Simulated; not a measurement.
# What PBEsol and r²SCAN cost for Mo3Sb

The system is a crystal of composition Mo3Sb. A relaxation of cell and atoms at the r²SCAN level (4 atoms, 6×4×4 k mesh) took 3.4 min, on 1 thread of an Intel Xeon Platinum 8375C (Ice Lake). Every run below took under ten minutes.

Starting cell: 4 atoms, space group Pmm2, edges of 2.846, 4.568 and 4.933 Å, angles of 90°, 16.03 Å³ per atom. Relaxations of cell and atoms, computed with an electronic-structure code. Settings: a 6×4×4 k mesh.
- PBEsol+SOC (plane waves to 420 eV with fully relativistic PAW; noncollinear spin; started from an earlier run; also DOS, Bader charges, populations and fields on a grid): 7.2 min on 2 threads of an Intel Xeon Platinum 8488C (Sapphire Rapids); relaxed volume 16.48 Å³/atom, no gap
- r²SCAN (plane waves to 500 eV with PAW; no spin polarisation): 3.4 min on 1 thread of an Intel Xeon Platinum 8375C (Ice Lake); relaxed volume 16.75 Å³/atom, no gap

No ratio is drawn from the two times, since the runs differ in hardware and settings.

The r²SCAN run was launched with `dft run input.yaml --threads 1 --pin off --max-ram 2560MiB --backend cpu --events-out ev --progress --plain --runs-dir out`.

Times are wall-clock times, each measured once on a shared host, where other jobs can slow it. The program was a development build of December 2026, and later builds may differ in speed. Some runs may not have reached the lowest state. Results belong to these settings; their convergence is not shown here.
